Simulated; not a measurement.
# Timings for CH3BF3Ge: HF and r²SCAN

CH3BF3Ge (SMILES F[B+][CH2][GeH]([F])[F]) has 9 atoms, and is taken here with a charge of +1 and with spin multiplicity 1. A run at the r²SCAN-D4/def2-SVP level (117 basis functions) took 0.64 s, on 8 threads of an Intel Xeon Platinum 8488C (Sapphire Rapids).

Neighbour distances include: Ge–F 1.70 to 1.71 Å, Ge–C 2.13 Å, B–F 1.23 Å, B–C 1.45 Å. Single points, run with an electronic-structure code. Each one ran with 8 threads of an Intel Xeon Platinum 8488C (Sapphire Rapids).

| Method | Basis | Energy (hartree) | HOMO–LUMO gap (eV) | Wall time | Notes |
| --- | --- | --- | --- | --- | --- |
| r²SCAN-D4 | def2-SVP (117 functions) | −2440.38553 | 5.78 | 0.64 s | no search from other starts |
| HF | STO-3G (46 functions) | −2409.26724 | – | 0.14 s |  |

No ratio is drawn from the two times, since the runs differ in settings.

The r²SCAN-D4/def2-SVP run was launched with `dft run input.yaml --threads 8 --pin off --max-ram 13920MiB --events-out events.jsonl --progress --plain --runs-dir runs`.

Times are wall-clock times, each measured once on a shared host, where other jobs can slow it. The program was a development build of December 2026, and later builds may differ in speed. Unless noted, its times include a search for a lower state from other starts. Results belong to these settings; their convergence is not shown here.
